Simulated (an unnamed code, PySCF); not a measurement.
What PBE and CCSD(T) cost for ClF

ClF has 2 atoms, and is taken here with a charge of −1 and with spin multiplicity 2.

No bond of normal length joins F and Cl, which come within 2.27 Å. Single points, computed with the unnamed code. Settings: def2-TZVPP (73 functions); unrestricted. Each run used 1 thread of an Arm Neoverse V2.

Method   Energy (hartree)  Correlation energy (hartree)  Wall time  Notes
PBE      −559.82554        –                             0.93 s
SVWN5    −557.98508        –                             0.50 s
r²SCAN   −560.03217        –                             2.3 s
HF       −558.96713        –                             1.1 s
B3LYP    −560.12322        –                             0.97 s
PBE0-D4  −559.85258        –                             0.96 s
ωB97M-V  −560.04655        –                             4.2 s
B2PLYP   −559.91398        –                             1.6 s      6 frozen orbitals
MP2      −559.39653        −0.42940                      1.8 s      6 frozen orbitals
RPA@PBE  −559.65384        −0.71617                      1.9 s      6 frozen orbitals
CCSD(T)  −559.44555        −0.47842                      3.9 s      6 frozen orbitals

No ratio to PBE is drawn for the higher levels, because of different settings or searches for a lower state. MP2 gives 90 % of the correlation energy of CCSD(T). The T1 diagnostic reaches 0.052, so coupled cluster is less dependable here than usual.

Another geometry was used too. No bond of normal length joins F and Cl, which come within 2.25 Å. Single points, computed with PySCF 2.14.0 (with in-house routines). Settings: unrestricted.

Method       Basis                        Energy (hartree)  Correlation energy (hartree)  Notes
HF           aug-cc-pVTZ (96 functions)   −558.97695        –                             density fitting
PBE0-D3(BJ)  ma-def2-TZVP (76 functions)  −559.86233        –                             density fitting
MP2          aug-cc-pVTZ (96 functions)   −559.42512        −0.44806                      6 frozen orbitals
CCSD(T)      aug-cc-pVTZ (96 functions)   −559.47820        −0.50115                      6 frozen orbitals

No ratio to HF/aug-cc-pVTZ is drawn for PBE0-D3(BJ)/ma-def2-TZVP, MP2/aug-cc-pVTZ or CCSD(T)/aug-cc-pVTZ, since the runs differ in hardware or settings. MP2/aug-cc-pVTZ gives 89 % of the correlation energy of CCSD(T)/aug-cc-pVTZ. The T1 diagnostic reaches 0.082, so coupled cluster is less dependable here than usual.

The CCSD(T)/def2-TZVPP run was launched with:
    dft run run.yaml --threads 1 --pin off --max-ram 3480MiB --events-out events.jsonl --progress --plain --runs-dir runs

Times are wall-clock times, each measured once on a shared host, where other jobs can slow it. The unnamed code was a development build of December 2026, and later builds may differ in speed. Unless noted, its times include a search for a lower state from other starts. Results belong to these settings; their convergence is not shown here.
